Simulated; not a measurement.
CH4NSi: results and run times by method

CH4NSi has 7 atoms, and is taken here with a charge of +1 and with spin multiplicity 1. A geometry optimisation at the CAM-B3LYP-D4/def2-mTZVP level (72 basis functions) finished in 24 s, on 2 threads of an Arm Neoverse V1. Every run below took under a minute.

Neighbour distances at the start include: Si–N 1.67 Å, Si–C 1.74 Å, Si–H 1.44 Å, N–H 1.02 Å. Geometry optimisation, computed with an electronic-structure code. Settings: def2-mTZVP (72 functions). CAM-B3LYP-D4 took 24 s on 2 threads of an Arm Neoverse V1. Result: energy −384.39321 hartree.

Neighbour distances at the start include: Si–N 1.53 Å, Si–C 1.65 Å, Si–H 1.42 Å, N–H 1.02 Å. Geometry optimisation, run with an electronic-structure code. Settings: def2-SVP (66 functions). PBE-D4 took 22 s on 2 threads of an Arm Neoverse V1. Result: energy −383.94907 hartree.

The CAM-B3LYP-D4/def2-mTZVP run was launched with:
    dft run input.yaml --threads 2 --pin off --max-ram 3072MiB --backend cpu --events-out ev --progress --plain --runs-dir out

Each time is the wall time of a single run on a host shared with other jobs, which makes it rough. The times of the program are those of a development build of December 2026. Unless noted, its times include a search for a lower state from other starts. Results belong to these settings; their convergence is not shown here.
